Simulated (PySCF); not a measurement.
# C4H15BN2: results and run times by method

C4H15BN2 (SMILES [BH3-][N+](C)(C)CCN) has 22 atoms, and is taken here as neutral and with spin multiplicity 1. An NMR calculation at the PBE0/pcSseg-1 level (194 basis functions) took 2.0 min in PySCF, on 1 thread of an Intel Xeon at 2.5 GHz. Every run below took under five minutes.

Neighbour distances include: C–N 1.45 to 1.49 Å, B–N 1.64 Å, C–C 1.52 Å, N–H 1.02 Å. NMR calculations, run with PySCF 2.14.0 (with in-house routines). Settings: pcSseg-1 (194 functions); density fitting. Hardware for each run: 1 thread of an Intel Xeon at 2.5 GHz.
- CAM-B3LYP: 97 s; mean C shielding 130.9 ppm, mean H shielding 29.04 ppm, HOMO–LUMO gap 10.49 eV
- PBE0 (also field gradients and fields on a grid): 2.0 min; mean C shielding 133.2 ppm, mean H shielding 28.95 ppm, HOMO–LUMO gap 8.21 eV

No ratio is drawn from the two times, since the runs differ in settings.

Times are wall-clock times, each measured once on a shared host, where other jobs can slow it. The results hold for the settings shown, and need not be converged.
